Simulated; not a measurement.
# The cost of calculations on ZrN3H7ClF

ZrN3H7ClF has 13 atoms, and is taken here as neutral and with spin multiplicity 1. A geometry optimisation at the B3LYP-D4/def2-SVP level (140 basis functions) finished in 37 s, on 4 threads of an Arm Neoverse V2. Every run below took under a minute.

Neighbour distances at the start: Zr–Cl 2.50 Å, Zr–N 2.02 to 2.03 Å, F–H 0.93 Å, N–H 1.02 Å. No bond of normal length joins ZrN3H6Cl and HF, which come within 2.39 Å. Geometry optimisation, run with an electronic-structure code. Settings: def2-SVP (140 functions); core potential. B3LYP-D4 took 37 s on 4 threads of an Arm Neoverse V2. Result: energy −775.48029 hartree, dipole 2.08 D.

Neighbour distances at the start: Zr–Cl 2.38 Å, Zr–N 2.02 to 2.17 Å, F–H 0.94 Å, N–H 1.03 Å. No bond of normal length joins ZrN3H6Cl and HF, which come within 2.24 Å. Geometry optimisation, run with an electronic-structure code. Settings: def2-SVP (140 functions); core potential. PBE-D4 took 42 s on 4 threads of an Arm Neoverse V1. Result: energy −775.02459 hartree, dipole 2.92 D.

The B3LYP-D4 run was launched with `dft run input.yaml --threads 4 --pin off --max-ram 5120MiB --backend cpu --events-out ev --progress --plain --runs-dir out`.

Times are wall-clock times, each measured once on a shared host, where other jobs can slow it. The program was a development build of December 2026, and later builds may differ in speed. Unless noted, its times include a search for a lower state from other starts. Results belong to these settings; their convergence is not shown here.
